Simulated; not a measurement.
# How long does r²SCAN take for HfSi2O6?

The system is a crystal of composition HfSi2O6. A run at the r²SCAN level (9 atoms, 6×6×4 k mesh) finished in 2.1 min, on 4 threads of an Arm Neoverse V2. Every run below took under five minutes.

Cell: 9 atoms, space group C2, edges of 5.554, 5.554 and 5.885 Å, angles of 91.5°, 91.5° and 53.7°, 16.25 Å³ per atom. Single points with forces and stress, computed with an electronic-structure code. Settings: no spin polarisation. Hardware for each run: 4 threads of an Arm Neoverse V2.

| Method | Basis | k mesh | Gap (eV) | Pressure (GPa) | Largest force (eV/Å) | Wall time | Notes |
| --- | --- | --- | --- | --- | --- | --- | --- |
| PBE | PAW, 420 eV | 4×4×4 | 5.03 | 0.0 | 0.010 | 4.3 s |  |
| r²SCAN | PAW, 500 eV | 6×6×4 | 5.57 | −3.9 | 0.301 | 2.1 min | also bands on a path, DOS, Bader charges, populations and fields on a grid |

No cost ratio is given, since the runs differ in settings.

The r²SCAN run was launched with `dft run input.yaml --threads 4 --pin off --max-ram 8192MiB --backend cpu --events-out ev --progress --plain --runs-dir out`.

Times are wall-clock times, each measured once on a host shared with other jobs, which makes it rough. The program was a development build of December 2026, and later builds may differ in speed. Gaps are read on the k mesh, which can miss the band edges. The results hold for the settings shown, and need not be converged.
